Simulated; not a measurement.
# How long does CCSD(T) take for C2HFO2?

C2HFO2 has 6 atoms, and is taken here as neutral and with spin multiplicity 1. A run at the CCSD(T)/def2-TZVPP level (169 basis functions) took 61 s, on 2 threads of an Arm Neoverse V1. Every run below took under five minutes.

Neighbour distances: C–F 1.30 Å, C–O 1.20 to 1.33 Å, C–C 1.50 Å, O–H 0.97 Å. Single points, computed with an electronic-structure code. Hardware for each run: 2 threads of an Arm Neoverse V1.

| Method | Basis | Energy (hartree) | Correlation energy (hartree) | HOMO–LUMO gap (eV) | Dipole (D) | Wall time | Notes |
| --- | --- | --- | --- | --- | --- | --- | --- |
| LDA | def2-TZVPP (169 functions) | −324.73266 | – | 1.42 | – | 1.1 s |  |
| BLYP-D4 | def2-TZVPP (169 functions) | −327.09080 | – | 1.69 | – | 1.7 s |  |
| B97M-V | def2-TZVPP (169 functions) | −327.04261 | – | 2.40 | – | 7.5 s |  |
| r²SCAN-D4 | def2-TZVPP (169 functions) | −326.96521 | – | 2.12 | 3.06 | 4.1 s | also forces |
| HSE06-D4 | def2-TZVPP (169 functions) | −326.76258 | – | 3.44 | – | 2.4 s |  |
| LC-ωPBE | def2-TZVPP (169 functions) | −326.91359 | – | 9.65 | – | 2.1 s |  |
| PBE0-D4 | def2-TZVPP (169 functions) | −326.77687 | – | 4.24 | – | 2.2 s |  |
| PBE-QIDH | def2-TZVPP (169 functions) | −326.71976 | – | – | – | 4.2 s | 5 frozen orbitals |
| MP2 | def2-QZVPP (315 functions) | −326.59089 | −1.07155 | – | – | 15 s | 5 frozen orbitals |
| RPA@PBE | def2-TZVPP (169 functions) | −326.95877 | −1.53147 | – | – | 7.0 s | 5 frozen orbitals |
| CCSD(T) | def2-TZVPP (169 functions) | −326.54918 | −1.04431 | – | – | 61 s | 5 frozen orbitals |

With matching settings and hardware, PBE-QIDH/def2-TZVPP took about 4.0 times as long as LDA/def2-TZVPP, RPA@PBE/def2-TZVPP about 6.7 times and CCSD(T)/def2-TZVPP about 58 times. No ratio to LDA/def2-TZVPP is drawn for r²SCAN-D4/def2-TZVPP or MP2/def2-QZVPP, since the runs differ in settings.

The CCSD(T)/def2-TZVPP run was launched with `dft run in.yaml --threads 2 --pin off --events-out ev --progress --plain --max-ram 4352MiB`.

Each time is the wall time of a single run on a shared host, where other jobs can slow it. The times of the program are those of a development build of December 2026. Unless noted, its times include a search for a lower state from other starts. Results belong to these settings; their convergence is not shown here.
